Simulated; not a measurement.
# The cost of calculations on C5H14OSn

C5H14OSn has 21 atoms, and is taken here as neutral and with spin multiplicity 1. A run at the RPA@PBE/def2-TZVP level (320 basis functions) needed 6.0 s, on 4 threads of an AMD EPYC 9R45 (Zen 5), building on an earlier run. Every run below took under ten seconds.

Neighbour distances include: Sn–O 2.02 Å, Sn–C 2.16 Å, C–O 1.43 Å, C–C 1.54 Å. Single points, computed with an electronic-structure code. Settings: def2-TZVP (320 functions); no search from other starts; core potential; started from an earlier run. Hardware for each run: 4 threads of an AMD EPYC 9R45 (Zen 5).

| Method | Energy (hartree) | Correlation energy (hartree) | HOMO–LUMO gap (eV) | Dipole (D) | Wall time | Notes |
| --- | --- | --- | --- | --- | --- | --- |
| PBE-D4 | −488.23048 | – | 4.75 | 0.95 | 2.5 s | also forces |
| r²SCAN-D4 | −488.50913 | – | 5.38 | – | 3.3 s |  |
| LC-ωPBE | −488.46286 | – | 11.86 | – | 2.6 s |  |
| PBE0-D4 | −488.27594 | – | 7.12 | – | 3.2 s |  |
| r²SCAN0-D4 | −488.45266 | – | 7.55 | – | 4.3 s |  |
| PBE-QIDH | −488.01849 | – | – | – | 6.5 s | 10 frozen orbitals |
| MP2 | −487.22417 | −1.42495 | – | – | 4.1 s | 10 frozen orbitals |
| RPA@PBE | −488.00293 | −2.29050 | – | – | 6.0 s | 10 frozen orbitals |

No ratio to PBE-D4 is drawn for the higher levels, since the runs differ in settings.

The RPA@PBE run was launched with `dft run in.yaml --threads 4 --pin off --events-out ev --progress --plain --max-ram 4787MiB`.

Each time is the wall time of a single run on a host shared with other jobs, which makes it rough. The program was a development build of December 2026, and later builds may differ in speed. Results belong to these settings; their convergence is not shown here.
